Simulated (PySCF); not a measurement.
# What B97-2 and PBE0 cost for C6H4FO3

C6H4FO3 (SMILES Cc1c(F)coc1C(=O)[O-]) has 14 atoms, and is taken here with a charge of −1 and with spin multiplicity 1. An NMR calculation at the PBE0/pcSseg-1 level (190 basis functions) needed 29 s in PySCF, on 1 thread of an Arm Neoverse V1.

Neighbour distances: C–F 1.36 Å, C–O 1.23 to 1.35 Å, C–C 1.36 to 1.57 Å, C–H 1.07 to 1.09 Å. NMR calculations, computed with PySCF 2.14.0 (with in-house routines). Settings: pcSseg-1 (190 functions); density fitting. Each run used 1 thread of an Arm Neoverse V1.

| Method | Mean C shielding (ppm) | Mean H shielding (ppm) | HOMO–LUMO gap (eV) | Wall time | Notes |
| --- | --- | --- | --- | --- | --- |
| B97-2 | 65.8 | 28.03 | 5.38 | 34 s | also fields on a grid |
| PBE0 | 64.3 | 27.92 | 5.74 | 29 s | also field gradients |

No cost ratio is given, since the runs differ in settings.

Times are wall-clock times, each measured once on a shared host, where other jobs can slow it. The results hold for the settings shown, and need not be converged.
